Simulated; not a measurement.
# Timings for BSi2H2F: HF and r²SCAN

BSi2H2F (SMILES FB[Si]#[SiH]) has 6 atoms, and is taken here as neutral and with spin multiplicity 1. A run at the r²SCAN-D4/def2-SVP level (74 basis functions) took 1.3 s, on 1 thread of an Intel Xeon Platinum 8488C (Sapphire Rapids).

Neighbour distances include: Si–Si 2.20 Å, B–Si 1.89 Å, B–F 1.36 Å, Si–H 1.51 Å. Single points, computed with an electronic-structure code. Each run used 1 thread of an Intel Xeon Platinum 8488C (Sapphire Rapids).
- r²SCAN-D4 (def2-SVP, 74 functions; no search from other starts): 1.3 s; energy −704.41296 hartree, HOMO–LUMO gap 1.86 eV
- HF (STO-3G, 30 functions): 0.16 s; energy −694.64633 hartree

No ratio is drawn from the two times, since the runs differ in settings.

The r²SCAN-D4/def2-SVP run was launched with `dft run input.yaml --threads 1 --pin off --max-ram 2610MiB --events-out events.jsonl --progress --plain --runs-dir runs`.

Each time is the wall time of a single run on a host shared with other jobs, which makes it rough. The program was a development build of December 2026, and later builds may differ in speed. Unless noted, its times include a search for a lower state from other starts. The results hold for the settings shown, and need not be converged.
